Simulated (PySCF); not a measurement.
What KT2 and PBE0 cost for C7H15P

C7H15P (SMILES C=P1(CC)CCCC1) has 23 atoms, and is taken here as neutral and with spin multiplicity 1. An NMR calculation at the PBE0/pcSseg-1 level (218 basis functions) needed 40 s in PySCF, on 1 thread of an Arm Neoverse V1. Every run below took under five minutes.

Neighbour distances: C–P 1.67 to 1.88 Å, C–C 1.52 to 1.53 Å, C–H 1.09 to 1.10 Å. NMR calculations, run with PySCF 2.14.0 (with in-house routines). Settings: pcSseg-1 (218 functions); density fitting. Hardware for each run: 1 thread of an Arm Neoverse V1.

Method  Mean C shielding (ppm)  Mean H shielding (ppm)  HOMO–LUMO gap (eV)  Wall time  Notes
KT2     161.2                   29.99                   3.80                63 s
PBE0    165.2                   30.11                   6.39                40 s       continuum solvent, water

No cost ratio is given, since the runs differ in settings.

Each time is the wall time of a single run on a shared host, where other jobs can slow it. Results belong to these settings; their convergence is not shown here.
